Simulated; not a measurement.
# The cost of calculations on CdSiH4SO

CdSiH4SO has 8 atoms, and is taken here as neutral and with spin multiplicity 1. A geometry optimisation at the PBE0-D4/def2-TZVP level (169 basis functions) needed 84 s, on 4 threads of an Arm Neoverse V2. Every run below took under five minutes.

Neighbour distances at the start include: Cd–S 2.35 Å, Cd–Si 3.18 Å, Cd–O 1.99 Å, Si–O 1.60 Å. Geometry optimisations, computed with an electronic-structure code. Settings: core potential.
- PBE-D4 (def2-SVP, 101 functions): 74 s on 2 threads of an Arm Neoverse V2; energy −932.42635 hartree, dipole 1.46 D
- PBE0-D4 (def2-TZVP, 169 functions): 84 s on 4 threads of an Arm Neoverse V2; energy −932.85984 hartree, dipole 1.47 D

No ratio is drawn from the two times, since the runs differ in hardware and settings.

The PBE0-D4/def2-TZVP run was launched with `dft run in.yaml --threads 4 --pin off --events-out ev --progress --plain --max-ram 10444MiB`.

Times are wall-clock times, each measured once on a shared host, where other jobs can slow it. The times of the program are those of a development build of December 2026. Unless noted, its times include a search for a lower state from other starts. Results belong to these settings; their convergence is not shown here.
